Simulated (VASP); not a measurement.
# ScAg3 at 3 levels of theory: results, times and hardware

The system is a crystal of composition ScAg3. A run at the r²SCAN level (4 atoms, 10×10×10 k mesh) took 5.1 min in VASP, with 1 MPI rank on an Intel Xeon Platinum 8375C (Ice Lake). Every run below took under ten minutes.

Cell: 4 atoms, space group Fm-3m, edges of 4.695 Å, angles of 60°, 18.30 Å³ per atom. Single points, computed with VASP 6.6.1. Settings: no spin polarisation.

| Method | Basis | k mesh | Gap (eV) | Pressure (GPa) | Wall time | Hardware | Notes |
| --- | --- | --- | --- | --- | --- | --- | --- |
| LDA | PAW (Ag, Sc_sv), 500 eV | 7×7×7 | none | −7.0 | 34 s | 1 MPI rank, Intel Xeon Platinum 8488C (Sapphire Rapids) |  |
| PBEsol | PAW (Ag, Sc_sv), 500 eV | 7×7×7 | none | −3.3 | 35 s | 1 MPI rank, Intel Xeon Platinum 8488C (Sapphire Rapids) |  |
| r²SCAN | PAW (Ag, Sc_sv), 550 eV | 10×10×10 | none | −0.1 | 5.1 min | 1 MPI rank, Intel Xeon Platinum 8375C (Ice Lake) | also fields on a grid |
| r²SCAN | PAW (Ag, Sc_sv), 550 eV | 11×11×11 | none | 0.0 | 4.8 min | 1 MPI rank, Intel Xeon |  |

No ratio to LDA is drawn for r²SCAN (10×10×10 mesh) or r²SCAN (11×11×11 mesh), since the runs differ in hardware and settings. The times of r²SCAN (10×10×10 mesh) and r²SCAN (11×11×11 mesh) include a first step with PBE, which took 74 s and 66 s.

Each step of the r²SCAN (10×10×10 mesh) run was launched with `mpirun -np 1 vasp_std > vasp.out`.

Times are wall-clock times, each measured once on a shared host, where other jobs can slow it. The results hold for the settings shown, and need not be converged.
